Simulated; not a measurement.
# How long does CCSD(T) take for CH4BrInO?

CH4BrInO has 8 atoms, and is taken here as neutral and with spin multiplicity 1. A run at the CCSD(T)/def2-TZVPP level (216 basis functions) finished in 1.8 min, on 4 threads of an Intel Xeon Platinum 8375C (Ice Lake). Every run below took under five minutes.

Neighbour distances include: In–Br 3.21 Å, In–O 1.99 Å, In–C 2.16 Å, C–Br 1.96 Å. Single points, computed with an electronic-structure code. Settings: core potential. Each run used 4 threads of an Intel Xeon Platinum 8375C (Ice Lake).

| Method | Basis | Energy (hartree) | Correlation energy (hartree) | HOMO–LUMO gap (eV) | Dipole (D) | Wall time | Notes |
| --- | --- | --- | --- | --- | --- | --- | --- |
| LDA | def2-TZVPP (216 functions) | −2875.27939 | – | 3.94 | – | 1.8 s |  |
| revPBE-D4 | def2-TZVPP (216 functions) | −2879.88644 | – | 4.05 | – | 2.3 s |  |
| B97M-V | def2-TZVPP (216 functions) | −2879.59387 | – | 4.39 | – | 7.0 s |  |
| r²SCAN-D4 | def2-TZVPP (216 functions) | −2880.07326 | – | 4.51 | 2.39 | 3.8 s | also forces |
| HSE06-D4 | def2-TZVPP (216 functions) | −2879.65026 | – | 5.22 | – | 3.1 s |  |
| PBE0-D4 | def2-TZVPP (216 functions) | −2879.65326 | – | 5.97 | – | 3.4 s |  |
| r²SCAN0-D4 | def2-TZVPP (216 functions) | −2880.02034 | – | 6.30 | – | 3.9 s |  |
| PBE-QIDH | def2-TZVPP (216 functions) | −2879.12034 | – | – | – | 6.0 s | 15 frozen orbitals |
| MP2 | def2-QZVPP (405 functions) | −2878.31289 | −1.52641 | – | – | 16 s | 15 frozen orbitals |
| RPA@PBE | def2-TZVPP (216 functions) | −2878.15728 | −1.49122 | – | – | 4.7 s | 15 frozen orbitals |
| CCSD(T) | def2-TZVPP (216 functions) | −2877.76685 | −1.03705 | – | – | 1.8 min | 15 frozen orbitals |

On like hardware and at like settings, PBE-QIDH/def2-TZVPP took about 3.4 times as long as LDA/def2-TZVPP, RPA@PBE/def2-TZVPP about 2.7 times and CCSD(T)/def2-TZVPP about 61 times. No ratio to LDA/def2-TZVPP is drawn for r²SCAN-D4/def2-TZVPP or MP2/def2-QZVPP, since the runs differ in settings.

The CCSD(T)/def2-TZVPP run was launched with `dft run in.yaml --threads 4 --pin off --events-out ev --progress --plain --max-ram 10444MiB`.

Each time is the wall time of a single run on a shared host, where other jobs can slow it. The program was a development build of December 2026, and later builds may differ in speed. Unless noted, its times include a search for a lower state from other starts. Results belong to these settings; their convergence is not shown here.
